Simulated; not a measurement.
# Si63Bi at 2 levels of theory: results, times and hardware

The system is a supercell of composition Si63Bi with a charge of +2 per cell. A run at the HSE06 level (64 atoms, 1×1×1 shifted k mesh) finished in 22 s, on one NVIDIA GB200 GPU and 8 threads of an Arm Neoverse V2. Every run below took under a minute.

Cell: 64 atoms, edges of 10.866 Å, angles of 90°, 20.04 Å³ per atom. Single points with forces, populations and analysis of states, run with an electronic-structure code. Settings: a 1×1×1 shifted k mesh; spin-polarised; symmetry off. Each run used one NVIDIA GB200 GPU and 8 threads of an Arm Neoverse V2.
- r²SCAN (plane waves to 500 eV with PAW): 5.0 s; gap 0.07 eV, largest force 0.081 eV/Å, net moment 0.97 μB
- HSE06 (plane waves to 420 eV with PAW): 22 s; largest force 0.139 eV/Å

No ratio is drawn from the two times, since the runs differ in settings. At one k point in this cell, the results of HSE06 may be off.

The HSE06 run was launched with `dft run in.yaml --threads 8 --pin off --max-ram 118750MiB --runs-dir r --events-out ev --progress --plain --backend cuda --devices 0, --max-vram 170GiB`.

Each time is the wall time of a single run on a host shared with other jobs, which makes it rough. Other jobs may have used the GPU too. The times of the program are those of a development build of December 2026. With spin, its times can include a search for a lower state. Gaps lie between the cell's highest filled and lowest empty level on the k mesh. The results hold for the settings shown, and need not be converged.
